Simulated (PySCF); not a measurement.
# Timings for DyN6H18: M06-L, PBE0 and more

DyN6H18 has 25 atoms, and is taken here with a charge of +3 and with spin multiplicity 1. A run at the PBE0 level (207 basis functions) took 16 s in PySCF, on 4 threads of an Intel Xeon 6975P-C (Granite Rapids), building on an earlier run.

Neighbour distances: Dy–N 2.54 to 2.55 Å, N–H 1.04 Å. Single points with forces, run with PySCF 2.14.0. Settings: Dy lcecp-1-SVP with ECP55, N def2-SVP, H def2-SVP (207 functions); density fitting; 9 f electrons in the core, outside the multiplicity; started from an earlier run. Hardware for each run: 4 threads of an Intel Xeon 6975P-C (Granite Rapids).

| Method | Energy (hartree) | HOMO–LUMO gap (eV) | Wall time |
| --- | --- | --- | --- |
| M06-L | −375.41053 | 7.06 | 28 s |
| CAM-B3LYP | −375.23649 | 11.46 | 20 s |
| PBE0 | −375.03308 | 8.85 | 16 s |
| ωB97X | −375.36137 | 13.52 | 21 s |

No ratio to M06-L is drawn for CAM-B3LYP, PBE0 or ωB97X, because of a start from an earlier run.

The PBE0 run was launched with `OMP_NUM_THREADS=4 python run.py`.

Each time is the wall time of a single run on a host shared with other jobs, which makes it rough. Results belong to these settings; their convergence is not shown here.
